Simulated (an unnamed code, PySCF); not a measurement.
# The cost of calculations on C4H5NSe

C4H5NSe (SMILES CC(=[Se])CC#N) has 11 atoms, and is taken here as neutral and with spin multiplicity 1.

Neighbour distances: C–Se 1.76 Å, C–N 1.14 Å, C–C 1.44 to 1.51 Å, C–H 1.09 to 1.10 Å. Single points, computed with the unnamed code. Each run used 2 threads of an Intel Xeon at 2.7 GHz.

| Method | Basis | Energy (hartree) | Wall time | Notes |
| --- | --- | --- | --- | --- |
| r²SCAN-D4 | def2-SVP (127 functions) | −2611.11540 | 2.3 s | no search from other starts |
| HF | STO-3G (48 functions) | −2579.76371 | 0.51 s |  |

No ratio is drawn from the two times, since the runs differ in settings.

Neighbour distances: C–Se 1.76 Å, C–N 1.14 Å, C–C 1.44 to 1.51 Å, C–H 1.09 to 1.10 Å. TDDFT calculation with polarisability and fields on a grid, computed with PySCF 2.14.0 (with in-house routines). Settings: def2-SVPD (181 functions); density fitting; PBE0 (6 singlets and 2 triplets). Result: lowest singlet excitation 2.11 eV, HOMO–LUMO gap 3.75 eV.

The r²SCAN-D4/def2-SVP run was launched with `dft run input.yaml --threads 2 --pin off --max-ram 4350MiB --events-out events.jsonl --progress --plain --runs-dir runs`.

Times are wall-clock times, each measured once on a shared host, where other jobs can slow it. The unnamed code was a development build of December 2026, and later builds may differ in speed. Unless noted, its times include a search for a lower state from other starts. Results belong to these settings; their convergence is not shown here.
